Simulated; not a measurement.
# What HF and r²SCAN cost for SnSiN2H7

SnSiN2H7 (SMILES N[SiH2][SnH]=[NH2+]) has 11 atoms, and is taken here with a charge of +1 and with spin multiplicity 1. A run at the r²SCAN-D4/def2-SVP level (107 basis functions) needed 1.0 s, on 2 threads of an Intel Xeon 6975P-C (Granite Rapids). Every run below took under ten seconds.

Neighbour distances include: Sn–Si 2.85 Å, Sn–N 1.99 Å, Si–N 1.68 Å, Sn–H 1.79 Å. Single points, run with an electronic-structure code. Hardware for each run: 2 threads of an Intel Xeon 6975P-C (Granite Rapids).

| Method | Basis | Energy (hartree) | HOMO–LUMO gap (eV) | Wall time | Notes |
| --- | --- | --- | --- | --- | --- |
| r²SCAN-D4 | def2-SVP (107 functions) | −617.07844 | 3.56 | 1.0 s | no search from other starts; core potential |
| HF | STO-3G (53 functions) | −6360.31851 | – | 0.32 s |  |

No ratio is drawn from the two times, since the runs differ in settings.

The r²SCAN-D4/def2-SVP run was launched with `dft run input.yaml --threads 2 --pin off --max-ram 4350MiB --events-out events.jsonl --progress --plain --runs-dir runs`.

Each time is the wall time of a single run on a host shared with other jobs, which makes it rough. The times of the program are those of a development build of December 2026. Unless noted, its times include a search for a lower state from other starts. The results hold for the settings shown, and need not be converged.
